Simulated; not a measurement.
# The cost of calculations on SrCuSeF

The system is a crystal of composition SrCuSeF. A run at the HSE06 level (8 atoms, 4×4×2 k mesh) needed 1.9 min, on one NVIDIA H100 GPU and 2 threads of an AMD EPYC 7R13 (Zen 3). Every run below took under ten minutes.

Cell: 8 atoms, space group P4/nmm, edges of 4.033, 4.033 and 8.767 Å, angles of 90°, 17.82 Å³ per atom. Single points with forces, stress and bands on a path, run with an electronic-structure code. Settings: no spin polarisation.

| Method | Basis | k mesh | Gap (eV) | Pressure (GPa) | Largest force (eV/Å) | Wall time | Hardware | Notes |
| --- | --- | --- | --- | --- | --- | --- | --- | --- |
| PBE | PAW, 420 eV | 6×6×4 | 1.33 | 3.1 | 0.164 | 13 s | 2 threads, AMD EPYC 7R13 (Zen 3) | also fields on a grid |
| r²SCAN | PAW, 500 eV | 6×6×4 | 1.84 | 1.2 | 0.010 | 14 s | 2 threads, AMD EPYC 7R13 (Zen 3) |  |
| HSE06 | PAW, 420 eV | 4×4×2 | 2.59 | 2.3 | 0.144 | 1.9 min | 1 × NVIDIA H100 + 2 threads, AMD EPYC 7R13 (Zen 3) |  |
| PBE0 | PAW, 420 eV | 4×4×2 | 3.28 | 2.2 | 0.150 | 76 s | 1 × NVIDIA H100 + 2 threads, AMD EPYC 7R13 (Zen 3) |  |

No ratio to PBE is drawn for r²SCAN, HSE06 or PBE0, since the runs differ in hardware or settings.

Starting cell: 8 atoms, space group P4/nmm, edges of 4.120, 4.120 and 8.967 Å, angles of 90°, 19.03 Å³ per atom. Relaxation of cell and atoms, run with an electronic-structure code. Further output: DOS, Bader charges, populations and fields on a grid. Settings: plane waves to 500 eV with PAW; an 8×8×4 k mesh; no spin polarisation; started from an earlier run. r²SCAN took 7.8 min on 2 threads of an Arm Neoverse V2. Result: relaxed volume 18.14 Å³/atom, gap 1.75 eV.

The r²SCAN (relaxation) run was launched with `dft run input.yaml --threads 2 --pin off --max-ram 2560MiB --backend cpu --events-out ev --progress --plain --runs-dir out`.

Times are wall-clock times, each measured once on a shared host, where other jobs can slow it. Other jobs may have used the GPU too. The times of the program are those of a development build of December 2026. Gaps are read on the k mesh, which can miss the band edges. The results hold for the settings shown, and need not be converged.
